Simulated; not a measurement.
Timings for Th2S3: PBE and r²SCAN

The system is a crystal of composition Th2S3. A run at the r²SCAN level (20 atoms, 3×8×3 k mesh) needed 2.3 min, on 1 thread of an Intel Xeon Platinum 8559C (Emerald Rapids). Every run below took under ten minutes.

Starting cell: 20 atoms, space group Pnma, edges of 10.990, 3.960 and 10.850 Å, angles of 90°, 23.61 Å³ per atom. Relaxation of the atoms, computed with an electronic-structure code. Further output: populations and field gradients. Settings: plane waves to 420 eV with PAW; a 3×8×3 k mesh; no spin polarisation. PBE took 6.4 min on 1 thread of an Intel Xeon Platinum 8559C (Emerald Rapids). Result: no gap.

Cell: 20 atoms, space group Pnma, edges of 10.990, 3.960 and 10.850 Å, angles of 90°, 23.61 Å³ per atom. Single point with forces, stress, populations, fields on a grid and field gradients, computed with an electronic-structure code. Settings: plane waves to 500 eV with PAW; a 3×8×3 k mesh; no spin polarisation. r²SCAN took 2.3 min on 1 thread of an Intel Xeon Platinum 8559C (Emerald Rapids). Result: no gap, pressure −0.9 GPa, largest force 0.101 eV/Å.

The r²SCAN run was launched with:
    dft run input.yaml --threads 1 --pin off --max-ram 3072MiB --backend cpu --events-out ev --progress --plain --runs-dir out

Times are wall-clock times, each measured once on a shared host, where other jobs can slow it. The times of the program are those of a development build of December 2026. Results belong to these settings; their convergence is not shown here.
